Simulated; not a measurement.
# Timings for C3H8BFO: PBE, CCSD(T) and more

C3H8BFO (SMILES CCOB(C)F) has 14 atoms, and is taken here as neutral and with spin multiplicity 1. A run at the CCSD(T)/def2-TZVPP level (298 basis functions) needed 4.0 s, on one NVIDIA H100 GPU and 2 threads of an AMD EPYC 7R13 (Zen 3). Every run below took under ten seconds.

Neighbour distances include: C–O 1.42 Å, B–F 1.34 Å, B–O 1.35 Å, C–C 1.51 Å. Single points, run with an electronic-structure code. Each run used one NVIDIA H100 GPU and 2 threads of an AMD EPYC 7R13 (Zen 3).

| Method | Basis | Energy (hartree) | Correlation energy (hartree) | HOMO–LUMO gap (eV) | Dipole (D) | Wall time | Notes |
| --- | --- | --- | --- | --- | --- | --- | --- |
| PBE-D4 | def2-TZVPP (298 functions) | −318.92546 | – | 7.43 | 0.98 | 2.9 s | also forces |
| r²SCAN-D4 | def2-TZVPP (298 functions) | −319.13932 | – | 8.19 | 0.96 | 2.6 s | also forces |
| B3LYP-D4 | def2-TZVPP (298 functions) | −319.33550 | – | 9.32 | 0.99 | 2.6 s | also forces |
| PBE0-D4 | def2-TZVPP (298 functions) | −318.95425 | – | 9.88 | – | 2.9 s |  |
| ωB97X-V | def2-TZVPP (298 functions) | −319.20949 | – | 14.07 | – | 2.8 s |  |
| B2PLYP | def2-TZVPP (298 functions) | −319.06753 | – | – | – | 3.1 s | 6 frozen orbitals |
| MP2 | def2-QZVPP (582 functions) | −318.71255 | −1.18692 | – | – | 4.1 s | 6 frozen orbitals |
| CCSD(T) | def2-TZVPP (298 functions) | −318.69969 | −1.18886 | – | – | 4.0 s | 6 frozen orbitals |

No ratio to PBE-D4/def2-TZVPP is drawn for the higher levels, because of different settings or a GPU on a shared host.

The CCSD(T)/def2-TZVPP run was launched with `dft run in.yaml --threads 2 --pin off --events-out ev --progress --plain --max-ram 20480MiB --backend cuda --devices 0, --max-vram 18GiB`.

Each time is the wall time of a single run on a shared host, where other jobs can slow it. Other jobs may have used the GPU too. The times of the program are those of a development build of December 2026. Unless noted, its times include a search for a lower state from other starts. The results hold for the settings shown, and need not be converged.
